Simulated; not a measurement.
# Timings for C2H8BNS: PBE, CCSD(T) and more

C2H8BNS has 13 atoms, and is taken here as neutral and with spin multiplicity 1. A run at the CCSD(T)/def2-TZVPP level (278 basis functions) finished in 99 s, on 8 threads of a virtual AMD Turin.

Neighbour distances include: B–S 2.19 Å, C–N 1.44 Å, B–N 1.32 Å, B–C 1.56 Å. The geometry comes from a search for a transition state. Single points, run with an electronic-structure code. Each run used 8 threads of a virtual AMD Turin.

| Method | Basis | Energy (hartree) | Correlation energy (hartree) | HOMO–LUMO gap (eV) | Wall time | Notes |
| --- | --- | --- | --- | --- | --- | --- |
| LDA | def2-TZVPP (278 functions) | −556.00955 | – | – | 2.1 s |  |
| PBE-D4 | def2-TZVPP (278 functions) | −558.49493 | – | – | 2.6 s |  |
| B97M-V | def2-TZVPP (278 functions) | −558.77799 | – | – | 6.0 s |  |
| r²SCAN-D4 | def2-TZVPP (278 functions) | −558.75314 | – | – | 3.3 s |  |
| HF | STO-3G (37 functions) | −550.69668 | – | – | 0.30 s |  |
| B3LYP-D4 | def2-TZVPP (278 functions) | −558.92250 | – | – | 2.8 s |  |
| PBE0-D4 | def2-TZVPP (278 functions) | −558.54488 | – | 6.55 | 3.1 s |  |
| ωB97M-V | def2-TZVPP (278 functions) | −558.76559 | – | – | 6.0 s |  |
| B2PLYP | def2-TZVPP (278 functions) | −558.59941 | – | – | 6.0 s | 9 frozen orbitals |
| MP2 | def2-QZVPP (538 functions) | −558.03414 | −0.92271 | – | 17 s | 9 frozen orbitals |
| RPA@PBE | def2-TZVPP (278 functions) | −558.48351 | −1.44785 | – | 5.0 s | 9 frozen orbitals |
| CCSD(T) | def2-TZVPP (278 functions) | −558.04741 | −0.95487 | – | 99 s | 9 frozen orbitals |

At the same numerical settings on the same kind of machine, B2PLYP/def2-TZVPP took about 2.4 times as long as PBE-D4/def2-TZVPP, RPA@PBE/def2-TZVPP about 1.9 times and CCSD(T)/def2-TZVPP about 39 times. No ratio to PBE-D4/def2-TZVPP is drawn for MP2/def2-QZVPP, since the runs differ in settings.

The CCSD(T)/def2-TZVPP run was launched with `dft run in.yaml --threads 8 --pin off --events-out ev --progress --plain --max-ram 19148MiB`.

Each time is the wall time of a single run on a host shared with other jobs, which makes it rough. The program was a development build of December 2026, and later builds may differ in speed. Unless noted, its times include a search for a lower state from other starts. Results belong to these settings; their convergence is not shown here.
